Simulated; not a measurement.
# CH6NOSb at 3 levels of theory: results, times and hardware

CH6NOSb (SMILES C[NH][SbH][OH]) has 10 atoms, and is taken here as neutral and with spin multiplicity 1. A run at the CCSD(T)/def2-SVP level (98 basis functions) finished in 7.2 s, on 2 threads of an Intel Xeon 6975P-C (Granite Rapids). Every run below took under ten seconds.

Neighbour distances include: Sb–O 2.03 Å, Sb–N 2.05 Å, C–N 1.46 Å, Sb–H 1.72 Å. Single points, computed with an electronic-structure code. Settings: core potential. Hardware for each run: 2 threads of an Intel Xeon 6975P-C (Granite Rapids).
- MP2 (def2-TZVPP, 227 functions; 7 frozen orbitals): 3.9 s; energy −410.99294 hartree, correlation energy −0.99358 hartree
- CCSD(T) (def2-SVP, 98 functions; 7 frozen orbitals): 7.2 s; energy −410.46320 hartree, correlation energy −0.69092 hartree

No cost ratio is given, since the runs differ in settings.

Another geometry was used too. Neighbour distances include: Sb–O 1.99 Å, Sb–N 2.02 Å, C–N 1.45 Å, Sb–H 1.69 Å. Single point, computed with an electronic-structure code. Settings: def2-SVP (98 functions); no search from other starts; core potential. r²SCAN-D4 took 0.93 s on 2 threads of an Intel Xeon 6975P-C (Granite Rapids). Result: energy −411.79146 hartree, HOMO–LUMO gap 4.54 eV.

The CCSD(T)/def2-SVP run was launched with `dft run input.yaml --threads 2 --pin off --max-ram 4350MiB --events-out events.jsonl --progress --plain --runs-dir runs`.

Times are wall-clock times, each measured once on a shared host, where other jobs can slow it. The times of the program are those of a development build of December 2026. Unless noted, its times include a search for a lower state from other starts. The results hold for the settings shown, and need not be converged.
